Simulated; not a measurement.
# Timings for VCd15Se16: PBE, HSE06 and more

The system is a supercell of composition VCd15Se16 with a charge of +2 per cell. A run at the HSE06 level (32 atoms, 1×1×1 shifted k mesh) finished in 85 s, on one NVIDIA H100 GPU and 2 threads of an AMD EPYC 7R13 (Zen 3), building on an earlier run. Every run below took under five minutes.

Cell: 32 atoms, edges of 8.680, 8.680 and 14.156 Å, angles of 90°, 90° and 120°, 28.87 Å³ per atom. Single points with forces, computed with an electronic-structure code. Settings: a 1×1×1 shifted k mesh; spin-polarised; total moment held. Each one ran with one NVIDIA H100 GPU and 2 threads of an AMD EPYC 7R13 (Zen 3).
- PBE (plane waves to 550 eV with PAW (an earlier set)): 3.6 s; gap 0.25 eV, largest force 0.011 eV/Å, net moment 1.00 μB
- r²SCAN (plane waves to 500 eV with PAW (an earlier set)): 5.0 s; gap 0.50 eV, largest force 0.054 eV/Å, net moment 1.00 μB
- HSE06 (plane waves to 420 eV with PAW (an earlier set); started from an earlier run; also populations, field gradients and analysis of states): 85 s; largest force 0.121 eV/Å

No ratio to PBE is drawn for r²SCAN or HSE06, since the runs differ in settings. At one k point in this cell, the results of HSE06 may be off.

Times are wall-clock times, each measured once on a host shared with other jobs, which makes it rough. Other jobs may have used the GPU too. The program was a development build of December 2026, and later builds may differ in speed. With spin, its times can include a search for a lower state. Gaps lie between the cell's highest filled and lowest empty level on the k mesh. The 1×1×1 mesh is coarse, and a denser one would cost more. Some runs may not have reached the lowest state. Results belong to these settings; their convergence is not shown here.
